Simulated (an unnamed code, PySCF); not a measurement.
What PBE and MP2 cost for GeH4O4

GeH4O4 (SMILES [OH][Ge]([OH])([OH])[OH]) has 9 atoms, and is taken here as neutral and with spin multiplicity 1. A run at the MP2/def2-QZVPP level (437 basis functions) finished in 14 s in the unnamed code, on 4 threads of an Arm Neoverse V2.

Neighbour distances: Ge–O 1.76 Å, O–H 0.96 Å. Single points, run with the unnamed code. Each run used 4 threads of an Arm Neoverse V2.

Method     Basis                       Energy (hartree)  Correlation energy (hartree)  HOMO–LUMO gap (eV)  Wall time  Notes
LDA        def2-TZVPP                  −2375.26040       –                             6.13                0.85 s
revPBE-D4  def2-TZVPP                  −2380.32153       –                             6.19                1.4 s
B97M-V     def2-TZVPP                  −2380.08698       –                             6.93                6.0 s
r²SCAN-D4  def2-TZVPP                  −2380.42105       –                             7.09                3.1 s      also forces
BHLYP-D4   def2-TZVPP                  −2380.40995       –                             11.45               2.4 s
HSE06-D4   def2-TZVPP                  −2379.98110       –                             8.16                2.2 s
PBE0-D4    def2-TZVPP                  −2379.99370       –                             8.94                2.1 s
PBE-QIDH   def2-TZVPP                  −2379.63173       –                             –                   3.7 s      13 frozen orbitals
MP2        def2-QZVPP (437 functions)  −2379.03491       −1.55758                      –                   14 s       13 frozen orbitals
RPA@PBE    def2-TZVPP                  −2379.16117       −1.82013                      –                   3.5 s      13 frozen orbitals
CCSD(T)    def2-TZVPP                  −2378.67937       −1.25903                      –                   2.5 min    13 frozen orbitals

On like hardware and at like settings, PBE-QIDH/def2-TZVPP took about 2.7 times as long as revPBE-D4/def2-TZVPP, RPA@PBE/def2-TZVPP about 2.5 times and CCSD(T)/def2-TZVPP about 110 times. No ratio to revPBE-D4/def2-TZVPP is drawn for r²SCAN-D4/def2-TZVPP or MP2/def2-QZVPP, since the runs differ in settings.

Neighbour distances: Ge–O 1.76 Å, O–H 0.96 Å. Single points, computed with the unnamed code. Settings: def2-TZVPP. Each run used one NVIDIA H100 GPU and 4 threads of an AMD EPYC 7R13 (Zen 3).

Method   Energy (hartree)  Wall time
B2PLYP   −2380.01845       3.7 s
MP2      −2378.63550       2.2 s
CCSD(T)  −2378.67935       4.4 s

No ratio to B2PLYP is drawn for MP2 or CCSD(T), because of a GPU on a shared host.

Neighbour distances: Ge–O 1.76 Å, O–H 0.96 Å. Single points, run with PySCF 2.14.0. Settings: def2-TZVPP (228 functions); density fitting. Each run used 1 thread of an Intel Xeon at 2.3 GHz.

Method     Energy (hartree)  HOMO–LUMO gap (eV)  Notes
PBE-D4     −2379.94390       6.15
r²SCAN-D4  −2380.42111       7.08
B3LYP-D4   −2380.62445       8.25
PBE-QIDH   −2379.58119       –                   18 frozen orbitals

The MP2/def2-QZVPP run was launched with:
    dft run in.yaml --threads 4 --pin off --events-out ev --progress --plain --max-ram 10444MiB

Times are wall-clock times, each measured once on a shared host, where other jobs can slow it. Other jobs may have used the GPU too. The times of the unnamed code are those of a development build of December 2026. Unless noted, its times include a search for a lower state from other starts. Results belong to these settings; their convergence is not shown here.
